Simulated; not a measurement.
# CH5NOSiZn: results and run times by method

CH5NOSiZn has 10 atoms, and is taken here as neutral and with spin multiplicity 3, which need not be its ground state. A run at the ωB97X-V/aug-pcseg-2 level (384 basis functions) finished in 52 s, on 4 threads of an Arm Neoverse V1. Every run below took under a minute.

Neighbour distances include: Zn–Si 2.66 Å, Zn–O 1.84 Å, Zn–N 1.85 Å, Si–O 1.64 Å. Single point, run with an electronic-structure code. Settings: aug-pcseg-2 (384 functions); unrestricted. ωB97X-V took 52 s on 4 threads of an Arm Neoverse V1. Result: energy −2239.76086 hartree.

Another geometry was used too. Neighbour distances include: Zn–Si 2.63 Å, Zn–O 1.78 Å, Zn–N 1.94 Å, Si–O 1.66 Å. The geometry need not be a minimum. Single point, run with an electronic-structure code. Settings: def2-SVPD (161 functions); restricted open-shell. PBE-D3(BJ) took 17 s on 4 threads of an Arm Neoverse V1. Result: energy −2238.83290 hartree.

The ωB97X-V/aug-pcseg-2 run was launched with `dft run in.yaml --threads 4 --pin off --events-out ev --progress --plain --max-ram 10444MiB`.

Each time is the wall time of a single run on a host shared with other jobs, which makes it rough. The times of the program are those of a development build of December 2026. Unless noted, its times include a search for a lower state from other starts. Results belong to these settings; their convergence is not shown here.
